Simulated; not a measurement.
# How long does r²SCAN take for GaSiNH6Cl?

GaSiNH6Cl has 10 atoms, and is taken here with a charge of +1 and with spin multiplicity 1. A run at the r²SCAN-D4/def2-SVP level (112 basis functions) needed 1.2 s, on 2 threads of an Intel Xeon Platinum 8488C (Sapphire Rapids).

Neighbour distances: Ga–Cl 2.49 Å, Si–Cl 2.13 Å, Si–H 1.45 to 1.46 Å, N–H 1.02 Å. No bond of normal length joins GaSiH3Cl and NH3, which come within 2.47 Å. Single points, computed with an electronic-structure code. Each one ran with 2 threads of an Intel Xeon Platinum 8488C (Sapphire Rapids).

| Method | Basis | Energy (hartree) | HOMO–LUMO gap (eV) | Wall time | Notes |
| --- | --- | --- | --- | --- | --- |
| r²SCAN-D4 | def2-SVP (112 functions) | −2732.11038 | 4.76 | 1.2 s | no search from other starts |
| HF | STO-3G (47 functions) | −2698.17342 | – | 1.2 s |  |

No ratio is drawn from the two times, since the runs differ in settings.

The r²SCAN-D4/def2-SVP run was launched with `dft run input.yaml --threads 2 --pin off --max-ram 4350MiB --events-out events.jsonl --progress --plain --runs-dir runs`.

Times are wall-clock times, each measured once on a host shared with other jobs, which makes it rough. The program was a development build of December 2026, and later builds may differ in speed. Unless noted, its times include a search for a lower state from other starts. The results hold for the settings shown, and need not be converged.
